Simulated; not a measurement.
What PBE and PBE0 cost for B3P2

B3P2 has 5 atoms, and is taken here with a charge of −1 and with spin multiplicity 3, which need not be its ground state. A run at the PBE0-D4/def2-TZVPD level (197 basis functions) finished in 24 s, on 4 threads of an Arm Neoverse V1. Every run below took under a minute.

Neighbour distances: B–P 1.78 to 1.90 Å, B–B 1.63 to 1.74 Å. Single points, computed with an electronic-structure code. Settings: def2-TZVPD (197 functions); unrestricted; no search from other starts. Each run used 4 threads of an Arm Neoverse V1.

Method     Energy (hartree)  Wall time  Notes
PBE-D4     −756.83172        3.7 s      started from an earlier run
r²SCAN-D4  −757.15513        16 s       started from an earlier run
PBE0-D4    −756.89022        24 s

No ratio to PBE-D4 is drawn for r²SCAN-D4 or PBE0-D4, because of different settings or a start from an earlier run. The highest filled level lies above zero in at least one run, where the extra charge is then held only by the finite basis.

The PBE0-D4 run was launched with:
    dft run in.yaml --threads 4 --pin off --events-out ev --progress --plain --max-ram 4787MiB

Each time is the wall time of a single run on a host shared with other jobs, which makes it rough. The times of the program are those of a development build of December 2026. The results hold for the settings shown, and need not be converged.
